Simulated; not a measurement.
# How long does r²SCAN take for B3SiHBr?

B3SiHBr (SMILES [BH][Si][B][B]Br) has 6 atoms, and is taken here as neutral and with spin multiplicity 2. A run at the r²SCAN-D4/def2-SVP level (97 basis functions) finished in 52 s, on 2 threads of an Arm Neoverse V1. Every run below took under a minute.

Neighbour distances: B–Br 1.87 Å, B–Si 1.81 to 1.82 Å, B–B 1.47 Å, B–H 1.16 Å. Single points, computed with an electronic-structure code. Settings: unrestricted. Each run used 2 threads of an Arm Neoverse V1.
- r²SCAN-D4 (def2-SVP, 97 functions; no search from other starts): 52 s; energy −2938.07717 hartree
- HF (STO-3G, 43 functions): 14 s; energy −2903.72974 hartree

No ratio is drawn from the two times, since the runs differ in settings. ⟨S²⟩ of the unrestricted determinant reaches 2.10, against 0.75 for a pure spin state.

The r²SCAN-D4/def2-SVP run was launched with `dft run input.yaml --threads 2 --pin off --max-ram 4350MiB --events-out events.jsonl --progress --plain --runs-dir runs`.

Each time is the wall time of a single run on a shared host, where other jobs can slow it. The program was a development build of December 2026, and later builds may differ in speed. Unless noted, its times include a search for a lower state from other starts. Results belong to these settings; their convergence is not shown here.
